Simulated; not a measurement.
C2H5BF: results and run times by method

C2H5BF (SMILES [BH3-]C(=C)F) has 9 atoms, and is taken here with a charge of −1 and with spin multiplicity 1. A run at the r²SCAN-D4/def2-SVPD level (123 basis functions) finished in 1.4 s, on 2 threads of an Arm Neoverse V2. Every run below took under ten seconds.

Neighbour distances include: C–F 1.40 Å, C–C 1.33 Å, B–C 1.62 Å, C–H 1.08 to 1.09 Å. Single points, computed with an electronic-structure code. Hardware for each run: 2 threads of an Arm Neoverse V2.

Method     Basis                      Energy (hartree)  Wall time  Notes
r²SCAN-D4  def2-SVPD (123 functions)  −203.65997        1.4 s      no search from other starts
HF         STO-3G (25 functions)      −199.98266        0.08 s

No cost ratio is given, since the runs differ in settings.

The r²SCAN-D4/def2-SVPD run was launched with:
    dft run input.yaml --threads 2 --pin off --max-ram 4350MiB --events-out events.jsonl --progress --plain --runs-dir runs

Each time is the wall time of a single run on a shared host, where other jobs can slow it. The times of the program are those of a development build of December 2026. Unless noted, its times include a search for a lower state from other starts. The results hold for the settings shown, and need not be converged.
